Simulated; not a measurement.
# How long does r²SCAN take for C2H5Zn?

C2H5Zn has 8 atoms, and is taken here with a charge of −1 and with spin multiplicity 1. A run at the r²SCAN-D4/def2-SVPD level (114 basis functions) needed 1.4 s, on 2 threads of an Intel Xeon Platinum 8488C (Sapphire Rapids). Every run below took under ten seconds.

Neighbour distances: C–C 1.20 Å, Zn–H 1.60 Å, C–H 1.05 to 1.06 Å. No bond of normal length joins C2H2 and ZnH3, which come within 2.23 Å. Single points, run with an electronic-structure code. Hardware for each run: 2 threads of an Intel Xeon Platinum 8488C (Sapphire Rapids).

| Method | Basis | Energy (hartree) | Wall time | Notes |
| --- | --- | --- | --- | --- |
| r²SCAN-D4 | def2-SVPD (114 functions) | −1858.13189 | 1.4 s | no search from other starts |
| HF | STO-3G (33 functions) | −1834.64728 | 0.71 s |  |

No cost ratio is given, since the runs differ in settings.

The r²SCAN-D4/def2-SVPD run was launched with `dft run input.yaml --threads 2 --pin off --max-ram 4350MiB --events-out events.jsonl --progress --plain --runs-dir runs`.

Times are wall-clock times, each measured once on a shared host, where other jobs can slow it. The times of the program are those of a development build of December 2026. Unless noted, its times include a search for a lower state from other starts. Results belong to these settings; their convergence is not shown here.
